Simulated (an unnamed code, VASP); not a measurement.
# The cost of calculations on B32As32H

The system is a supercell of composition B32As32H with a charge of −1 per cell. A run at the HSE06 level (65 atoms, 1×1×1 shifted k mesh) finished in 16 s in the unnamed code, on one NVIDIA GB200 GPU and 8 threads of an Arm Neoverse V2.

Cell: 65 atoms, edges of 9.536 Å, angles of 90°, 13.34 Å³ per atom. Single point with forces, populations and analysis of states, computed with the unnamed code. Settings: plane waves to 420 eV with PAW; a 1×1×1 shifted k mesh; no spin polarisation; symmetry off. HSE06 took 16 s on one NVIDIA GB200 GPU and 8 threads of an Arm Neoverse V2. Result: largest force 0.094 eV/Å.

At one k point in this cell, the results of HSE06 may be off.

The cell is the same as above. Single point with forces, stress and fields on a grid, run with VASP 6.6.1. Settings: plane waves to 420 eV with PAW (As, B, H); a 1×1×1 shifted k mesh; no spin polarisation; symmetry off; PBEsol. Result: largest force 0.263 eV/Å.

The HSE06 run was launched with `dft run in.yaml --threads 8 --pin off --max-ram 118750MiB --runs-dir r --events-out ev --progress --plain --backend cuda --devices 0, --max-vram 170GiB`.

Each time is the wall time of a single run on a shared host, where other jobs can slow it. Other jobs may have used the GPU too. The times of the unnamed code are those of a development build of December 2026. The results hold for the settings shown, and need not be converged.
